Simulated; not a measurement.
# Timings for CH4LiS: PBE, CCSD(T) and more

CH4LiS (SMILES [Li][CH2][SH2+]) has 7 atoms, and is taken here with a charge of +1 and with spin multiplicity 1. A run at the CCSD(T)/def2-TZVPP level (148 basis functions) took 11 s, on 2 threads of an Arm Neoverse V2. Every run below took under a minute.

Neighbour distances: C–S 1.73 Å, Li–C 2.05 Å, S–H 1.35 to 1.36 Å, C–H 1.09 to 1.10 Å. Single points, computed with an electronic-structure code. Settings: def2-TZVPP (148 functions). Each run used 2 threads of an Arm Neoverse V2.
- PBE-D4: 1.2 s; energy −445.73721 hartree
- r²SCAN-D4: 2.8 s; energy −445.93054 hartree
- B3LYP-D4: 1.7 s; energy −446.02152 hartree
- PBE0-D4: 1.6 s; energy −445.78130 hartree, HOMO–LUMO gap 6.83 eV
- ωB97M-V: 5.5 s; energy −445.92604 hartree
- CCSD(T) (6 frozen orbitals): 11 s; energy −445.40836 hartree, correlation energy −0.45188 hartree

On like hardware and at like settings, r²SCAN-D4 took about 2.3 times as long as PBE-D4, ωB97M-V about 4.6 times and CCSD(T) about 8.8 times.

The CCSD(T) run was launched with `dft run in.yaml --threads 2 --pin off --events-out ev --progress --plain --max-ram 4352MiB`.

Times are wall-clock times, each measured once on a host shared with other jobs, which makes it rough. The program was a development build of December 2026, and later builds may differ in speed. Unless noted, its times include a search for a lower state from other starts. Results belong to these settings; their convergence is not shown here.
